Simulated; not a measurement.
# PHTeS at 2 levels of theory: results, times and hardware

PHTeS (SMILES P=S=[Te]) has 4 atoms, and is taken here as neutral and with spin multiplicity 1. A run at the r²SCAN-D4/def2-SVP level (67 basis functions) took 1.1 s, on 2 threads of an Arm Neoverse V1.

Neighbour distances: Te–S 2.34 Å, P–S 2.01 Å, P–H 1.40 Å. Single points, computed with an electronic-structure code. Each one ran with 2 threads of an Arm Neoverse V1.

| Method | Basis | Energy (hartree) | Wall time | Notes |
| --- | --- | --- | --- | --- |
| r²SCAN-D4 | def2-SVP (67 functions) | −1007.97036 | 1.1 s | no search from other starts; core potential |
| HF | STO-3G (46 functions) | −7277.74108 | 0.42 s |  |

No cost ratio is given, since the runs differ in settings.

The r²SCAN-D4/def2-SVP run was launched with `dft run input.yaml --threads 2 --pin off --max-ram 4350MiB --events-out events.jsonl --progress --plain --runs-dir runs`.

Each time is the wall time of a single run on a host shared with other jobs, which makes it rough. The times of the program are those of a development build of December 2026. Unless noted, its times include a search for a lower state from other starts. The results hold for the settings shown, and need not be converged.
